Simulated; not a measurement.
What MP2 and CCSD(T) cost for ZrNH2I3

ZrNH2I3 has 7 atoms, and is taken here as neutral and with spin multiplicity 3, which need not be its ground state. A run at the CCSD(T)/def2-SVP level (133 basis functions) needed 11 min, on 2 threads of an Arm Neoverse V1.

Neighbour distances: Zr–I 2.72 to 2.73 Å, Zr–N 2.07 Å, Zr–H 1.88 Å, N–H 1.02 Å. Single points, computed with an electronic-structure code. Settings: unrestricted; core potential. Each run used 2 threads of an Arm Neoverse V1.

Method   Basis                       Energy (hartree)  Correlation energy (hartree)  Wall time  Notes
MP2      def2-TZVPP (265 functions)  −994.29606        −2.01128                      75 s       13 frozen orbitals
CCSD(T)  def2-SVP (133 functions)    −992.97497        −0.80160                      11 min     13 frozen orbitals

No ratio is drawn from the two times, since the runs differ in settings.

The CCSD(T)/def2-SVP run was launched with:
    dft run input.yaml --threads 2 --pin off --max-ram 6090MiB --events-out events.jsonl --progress --plain --runs-dir runs

Times are wall-clock times, each measured once on a shared host, where other jobs can slow it. The times of the program are those of a development build of December 2026. Unless noted, its times include a search for a lower state from other starts. The results hold for the settings shown, and need not be converged.
